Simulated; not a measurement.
# Timings for C8H22AlN: PBE, MP2 and more

C8H22AlN has 32 atoms, and is taken here as neutral and with spin multiplicity 1. A run at the MP2/def2-SVP level (254 basis functions) finished in 9.0 s, on 4 threads of an Arm Neoverse V1, building on an earlier run. Every run below took under a minute.

Neighbour distances include: Al–N 2.10 Å, Al–C 2.00 to 2.01 Å, C–N 1.48 Å, C–C 1.54 Å. Single points, run with an electronic-structure code. Each one ran with 4 threads of an Arm Neoverse V1.

| Method | Basis | Energy (hartree) | Correlation energy (hartree) | HOMO–LUMO gap (eV) | Dipole (D) | Wall time | Notes |
| --- | --- | --- | --- | --- | --- | --- | --- |
| PBE-D4 | def2-TZVP (448 functions) | −614.79704 | – | 4.50 | – | 12 s | no search from other starts; started from an earlier run |
| r²SCAN-D4 | def2-TZVP (448 functions) | −615.18664 | – | 5.25 | – | 20 s | no search from other starts; started from an earlier run |
| HF | STO-3G (76 functions) | −604.91169 | – | 19.73 | – | 0.65 s | no search from other starts |
| B3LYP-D4 | 6-31G* (188 functions) | −615.35581 | – | – | – | 6.5 s |  |
| PBE0-D4 | def2-TZVP (448 functions) | −614.88682 | – | 6.56 | 4.98 | 36 s | no search from other starts; started from an earlier run; also forces |
| r²SCANh-D4 | def2-TZVP (448 functions) | −615.17245 | – | 5.98 | – | 31 s | no search from other starts; started from an earlier run |
| B2PLYP | def2-TZVP (448 functions) | −614.94354 | – | – | – | 41 s | 14 frozen orbitals; no search from other starts; started from an earlier run |
| MP2 | def2-SVP (254 functions) | −613.21493 | −1.42307 | – | – | 9.0 s | 14 frozen orbitals; no search from other starts; started from an earlier run |

No ratio to PBE-D4/def2-TZVP is drawn for the higher levels, because of different settings or a start from an earlier run.

The MP2/def2-SVP run was launched with `dft run in.yaml --threads 4 --pin off --events-out ev --progress --plain --max-ram 6963MiB`.

Times are wall-clock times, each measured once on a shared host, where other jobs can slow it. The program was a development build of December 2026, and later builds may differ in speed. Unless noted, its times include a search for a lower state from other starts. Results belong to these settings; their convergence is not shown here.
